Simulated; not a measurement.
# The cost of calculations on CH8ClSi3

CH8ClSi3 (SMILES [SiH3][SiH]1C[SiH2][Cl+]1) has 13 atoms, and is taken here with a charge of +1 and with spin multiplicity 1. A run at the CCSD(T)/def2-SVP level (126 basis functions) needed 5.1 s, on 2 threads of an Intel Xeon 6975P-C (Granite Rapids).

Neighbour distances include: Si–Cl 2.24 to 2.32 Å, Si–Si 2.37 Å, Si–C 1.88 to 1.90 Å, Si–H 1.47 to 1.48 Å. Single points, run with an electronic-structure code. Each run used 2 threads of an Intel Xeon 6975P-C (Granite Rapids).

| Method | Basis | Energy (hartree) | Correlation energy (hartree) | HOMO–LUMO gap (eV) | Wall time | Notes |
| --- | --- | --- | --- | --- | --- | --- |
| PBE0 | def2-SVPD (183 functions) | −1370.37113 | – | 6.66 | 4.5 s | also forces |
| MP2 | def2-TZVPP (311 functions) | −1369.40361 | −0.71259 | – | 7.2 s | 21 frozen orbitals |
| CCSD(T) | def2-SVP (126 functions) | −1368.82731 | −0.65141 | – | 5.1 s | 21 frozen orbitals |

No ratio to PBE0/def2-SVPD is drawn for MP2/def2-TZVPP or CCSD(T)/def2-SVP, since the runs differ in settings.

Another geometry was used too. Neighbour distances include: Si–Cl 2.14 to 2.48 Å, Si–Si 2.36 Å, Si–C 1.92 Å, Si–H 1.45 to 1.47 Å. Single point, run with an electronic-structure code. Settings: def2-SVP (126 functions); no search from other starts. r²SCAN-D4 took 1.5 s on 2 threads of an Intel Xeon 6975P-C (Granite Rapids). Result: energy −1370.78124 hartree, HOMO–LUMO gap 4.82 eV.

The CCSD(T)/def2-SVP run was launched with `dft run input.yaml --threads 2 --pin off --max-ram 4350MiB --events-out events.jsonl --progress --plain --runs-dir runs`.

Times are wall-clock times, each measured once on a shared host, where other jobs can slow it. The times of the program are those of a development build of December 2026. Unless noted, its times include a search for a lower state from other starts. The results hold for the settings shown, and need not be converged.
